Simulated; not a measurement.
# Ga2F6 at 7 levels of theory: results, times and hardware

Ga2F6 has 8 atoms, and is taken here as neutral and with spin multiplicity 5, which need not be its ground state. A run at the MP2/def2-TZVP level (282 basis functions) finished in 27 s, on 4 threads of an Arm Neoverse V2, building on an earlier run. Every run below took under a minute.

Neighbour distances: Ga–Ga 2.80 Å, Ga–F 1.93 to 2.01 Å. Single points, run with an electronic-structure code. Settings: unrestricted; no search from other starts. Each one ran with 4 threads of an Arm Neoverse V2.

| Method | Basis | Energy (hartree) | Correlation energy (hartree) | Wall time | Notes |
| --- | --- | --- | --- | --- | --- |
| PBE-D4 | def2-TZVP (282 functions) | −4447.84809 | – | 7.5 s | started from an earlier run |
| r²SCAN-D4 | def2-TZVP (282 functions) | −4448.73193 | – | 19 s | started from an earlier run |
| HF | STO-3G (66 functions) | −4390.08899 | – | 6.0 s |  |
| LC-ωPBE | def2-TZVP (282 functions) | −4448.11951 | – | 12 s | started from an earlier run |
| PBE0-D4 | def2-TZVP (282 functions) | −4447.89057 | – | 23 s | started from an earlier run |
| r²SCANh-D4 | def2-TZVP (282 functions) | −4448.66686 | – | 25 s | started from an earlier run |
| MP2 | def2-TZVP (282 functions) | −4445.17647 | −1.85187 | 27 s | 24 frozen orbitals; started from an earlier run |

No ratio to PBE-D4/def2-TZVP is drawn for the higher levels, because of a start from an earlier run. ⟨S²⟩ of the unrestricted determinant reaches 6.40, against 6.00 for a pure spin state.

The MP2/def2-TZVP run was launched with `dft run in.yaml --threads 4 --pin off --events-out ev --progress --plain --max-ram 4787MiB`.

Times are wall-clock times, each measured once on a host shared with other jobs, which makes it rough. The program was a development build of December 2026, and later builds may differ in speed. The results hold for the settings shown, and need not be converged.
